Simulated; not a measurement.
# What PBEsol and HSE06 cost for Cu16In13Ga3S32

The system is a periodic cell of composition Cu16In13Ga3S32. A run at the HSE06 level (64 atoms, 1×1×1 k mesh) took 40 s, on one NVIDIA GB300 GPU and 8 threads of an Arm Neoverse V2.

Cell: 64 atoms, space group P1, edges of 10.888, 10.876 and 10.954 Å, angles of 90°, 20.27 Å³ per atom. Single point with forces, populations and analysis of states, computed with an electronic-structure code. Settings: plane waves to 420 eV with PAW; a 1×1×1 k mesh; no spin polarisation. HSE06 took 40 s on one NVIDIA GB300 GPU and 8 threads of an Arm Neoverse V2. Result: gap 1.36 eV, largest force 0.709 eV/Å.

The forces show that the atoms are well away from equilibrium.

Starting cell: 64 atoms, space group P1, edges of 10.889, 10.889 and 10.937 Å, angles of 90°, 20.26 Å³ per atom. Relaxation of the atoms and part of the cell, run with an electronic-structure code. Further output: populations. Settings: plane waves to 420 eV with PAW; a 1×1×1 shifted k mesh; no spin polarisation; symmetry off. PBEsol took 12 s on one NVIDIA GB300 GPU and 8 threads of an Arm Neoverse V2. Result: relaxed volume 20.27 Å³/atom, gap 1.14 eV.

The HSE06 run was launched with `dft run in.yaml --threads 8 --pin off --max-ram 118750MiB --runs-dir r --events-out ev --progress --plain --backend cuda --devices 0,`.

Times are wall-clock times, each measured once on a shared host, where other jobs can slow it. Other jobs may have used the GPU too. The times of the program are those of a development build of December 2026. Gaps are read on the k mesh, which can miss the band edges. The results hold for the settings shown, and need not be converged.
